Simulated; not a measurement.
# What PBE and HSE06 cost for Si30Sb

The system is a supercell of composition Si30Sb with a charge of +1 per cell. A run at the HSE06 level (31 atoms, 1×1×1 shifted k mesh) finished in 19 s, on 8 threads of an AMD EPYC 9R45 (Zen 5), building on an earlier run. Every run below took under a minute.

Cell: 31 atoms, edges of 9.474 Å, angles of 109.5°, 21.12 Å³ per atom. Single points with forces, run with an electronic-structure code. Settings: a 1×1×1 shifted k mesh; spin-polarised; total moment held. Each run used 8 threads of an AMD EPYC 9R45 (Zen 5).

| Method | Basis | Gap (eV) | Largest force (eV/Å) | Net moment (μB) | Wall time | Notes |
| --- | --- | --- | --- | --- | --- | --- |
| PBE | PAW (an earlier set), 550 eV | 0.04 | 0.004 | 2.00 | 3.1 s |  |
| r²SCAN | PAW (an earlier set), 500 eV | 0.22 | 0.284 | 2.00 | 4.7 s |  |
| HSE06 | PAW (an earlier set), 420 eV | – | 0.313 | – | 19 s | started from an earlier run; also populations, field gradients and analysis of states |

No ratio to PBE is drawn for r²SCAN or HSE06, since the runs differ in settings. At one k point in this cell, the results of HSE06 may be off.

The HSE06 run was launched with `dft run input.yaml --threads 8 --pin off --max-ram 18841MiB --backend cpu --events-out ev --progress --plain --runs-dir out`.

Times are wall-clock times, each measured once on a shared host, where other jobs can slow it. The program was a development build of December 2026, and later builds may differ in speed. With spin, its times can include a search for a lower state. Gaps lie between the cell's highest filled and lowest empty level on the k mesh. The 1×1×1 mesh is coarse, and a denser one would cost more. The results hold for the settings shown, and need not be converged.
